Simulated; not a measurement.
# NbOs3: results and run times by method

The system is a crystal of composition NbOs3. A relaxation of cell and atoms at the r²SCAN level (4 atoms, 12×12×12 k mesh) finished in 45 s, on 1 thread of an Intel Xeon 6975P-C (Granite Rapids). Every run below took under a minute.

Starting cell: 4 atoms, space group Pm-3m, edges of 3.921 Å, angles of 90°, 15.07 Å³ per atom. Relaxations of cell and atoms, run with an electronic-structure code. Settings: a 12×12×12 k mesh; no spin polarisation.
- PBE (plane waves to 420 eV with PAW): 44 s on 1 thread of an Arm Neoverse V1; relaxed volume 15.14 Å³/atom, no gap
- r²SCAN (plane waves to 500 eV with PAW): 45 s on 1 thread of an Intel Xeon 6975P-C (Granite Rapids); relaxed volume 14.90 Å³/atom, no gap

No ratio is drawn from the two times, since the runs differ in hardware and settings.

The r²SCAN run was launched with `dft run input.yaml --threads 1 --pin off --max-ram 2560MiB --backend cpu --events-out ev --progress --plain --runs-dir out`.

Each time is the wall time of a single run on a host shared with other jobs, which makes it rough. The times of the program are those of a development build of December 2026. Results belong to these settings; their convergence is not shown here.
